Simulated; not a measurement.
# Timings for C4H12Ge: HF and r²SCAN

C4H12Ge (SMILES [CH3][GeH2][CH](C)C) has 17 atoms, and is taken here as neutral and with spin multiplicity 1. A run at the r²SCAN-D4/def2-SVP level (148 basis functions) needed 1.7 s, on 2 threads of an Intel Xeon Platinum 8488C (Sapphire Rapids).

Neighbour distances: Ge–C 1.97 to 2.00 Å, C–C 1.52 Å, Ge–H 1.51 Å, C–H 1.09 Å. Single points, computed with an electronic-structure code. Each one ran with 2 threads of an Intel Xeon Platinum 8488C (Sapphire Rapids).

| Method | Basis | Energy (hartree) | Wall time | Notes |
| --- | --- | --- | --- | --- |
| r²SCAN-D4 | def2-SVP (148 functions) | −2236.16498 | 1.7 s | no search from other starts |
| HF | STO-3G (50 functions) | −2208.41207 | 0.28 s |  |

No ratio is drawn from the two times, since the runs differ in settings.

The r²SCAN-D4/def2-SVP run was launched with `dft run input.yaml --threads 2 --pin off --max-ram 4350MiB --events-out events.jsonl --progress --plain --runs-dir runs`.

Times are wall-clock times, each measured once on a host shared with other jobs, which makes it rough. The times of the program are those of a development build of December 2026. Unless noted, its times include a search for a lower state from other starts. The results hold for the settings shown, and need not be converged.
